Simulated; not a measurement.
# The cost of calculations on C2H8SSi3

C2H8SSi3 (SMILES C#C[SiH]([SiH3])[SiH2]S) has 14 atoms, and is taken here as neutral and with spin multiplicity 1. A run at the CCSD(T)/def2-SVP level (140 basis functions) took 12 s, on 2 threads of an Intel Xeon 6975P-C (Granite Rapids). Every run below took under a minute.

Neighbour distances include: Si–S 2.17 Å, Si–Si 2.36 Å, Si–C 1.84 Å, C–C 1.22 Å. Single points, run with an electronic-structure code. Each run used 2 threads of an Intel Xeon 6975P-C (Granite Rapids).

| Method | Basis | Energy (hartree) | Correlation energy (hartree) | Wall time | Notes |
| --- | --- | --- | --- | --- | --- |
| MP2 | def2-TZVPP (342 functions) | −1345.61839 | −0.84888 | 14 s | 22 frozen orbitals |
| CCSD(T) | def2-SVP (140 functions) | −1345.02092 | −0.78645 | 12 s | 22 frozen orbitals |

No ratio is drawn from the two times, since the runs differ in settings.

Another geometry was used too. Neighbour distances include: Si–S 2.17 Å, Si–Si 2.32 to 2.33 Å, Si–C 1.86 Å, C–C 1.20 Å. Single point, run with an electronic-structure code. Settings: def2-SVP (140 functions); no search from other starts. r²SCAN-D4 took 1.9 s on 2 threads of an Intel Xeon 6975P-C (Granite Rapids). Result: energy −1347.03404 hartree, HOMO–LUMO gap 4.69 eV.

The CCSD(T)/def2-SVP run was launched with `dft run input.yaml --threads 2 --pin off --max-ram 5220MiB --events-out events.jsonl --progress --plain --runs-dir runs`.

Times are wall-clock times, each measured once on a host shared with other jobs, which makes it rough. The times of the program are those of a development build of December 2026. Unless noted, its times include a search for a lower state from other starts. Results belong to these settings; their convergence is not shown here.
